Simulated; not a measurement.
The cost of calculations on LiCl2

LiCl2 has 3 atoms, and is taken here with a charge of +1 and with spin multiplicity 1. A run at the MP2/def2-TZVPD level finished in 23 s, on 1 thread of an Intel Xeon Platinum 8259CL (Cascade Lake). Every run below took under a minute.

Neighbour distances: Li–Cl 2.65 Å. No bond of normal length joins LiCl and Cl, which come within 3.31 Å. Single point with forces, computed with an electronic-structure code. Settings: def2-TZVPD. MP2 took 23 s on 1 thread of an Intel Xeon Platinum 8259CL (Cascade Lake). Result: energy −926.51990 hartree, correlation energy −0.43907 hartree.

Another geometry was used too. Neighbour distances: Li–Cl 2.40 Å. No bond of normal length joins LiCl and Cl, which come within 3.16 Å. Single point with forces, computed with an electronic-structure code. Settings: def2-TZVPD. HF took 5.9 s on 1 thread of an Arm Neoverse N1. Result: energy −926.09874 hartree.

The MP2 run was launched with:
    dft run input.yaml --threads 1 --pin off --max-ram 2560MiB --backend cpu --events-out ev --progress --plain --runs-dir out

Times are wall-clock times, each measured once on a shared host, where other jobs can slow it. The program was a development build of December 2026, and later builds may differ in speed. Unless noted, its times include a search for a lower state from other starts. Results belong to these settings; their convergence is not shown here.
